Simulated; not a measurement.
# CH3F2Sc: results and run times by method

CH3F2Sc has 7 atoms, and is taken here as neutral and with spin multiplicity 3, which need not be its ground state. A run at the r²SCAN-D4/def2-SVP level (88 basis functions) finished in 5.1 s, on 2 threads of an Arm Neoverse V2. Every run below took under ten seconds.

Neighbour distances: Sc–F 2.29 Å, Sc–C 2.30 Å, C–F 1.34 to 1.43 Å, Sc–H 1.83 to 1.84 Å. Single points, run with an electronic-structure code. Settings: unrestricted. Each one ran with 2 threads of an Arm Neoverse V2.

| Method | Basis | Energy (hartree) | Wall time | Notes |
| --- | --- | --- | --- | --- |
| r²SCAN-D4 | def2-SVP (88 functions) | −999.65509 | 5.1 s | no search from other starts |
| HF | STO-3G (36 functions) | −987.21179 | 0.66 s |  |

No ratio is drawn from the two times, since the runs differ in settings.

The r²SCAN-D4/def2-SVP run was launched with `dft run input.yaml --threads 2 --pin off --max-ram 5220MiB --events-out events.jsonl --progress --plain --runs-dir runs`.

Times are wall-clock times, each measured once on a shared host, where other jobs can slow it. The program was a development build of December 2026, and later builds may differ in speed. Unless noted, its times include a search for a lower state from other starts. The results hold for the settings shown, and need not be converged.
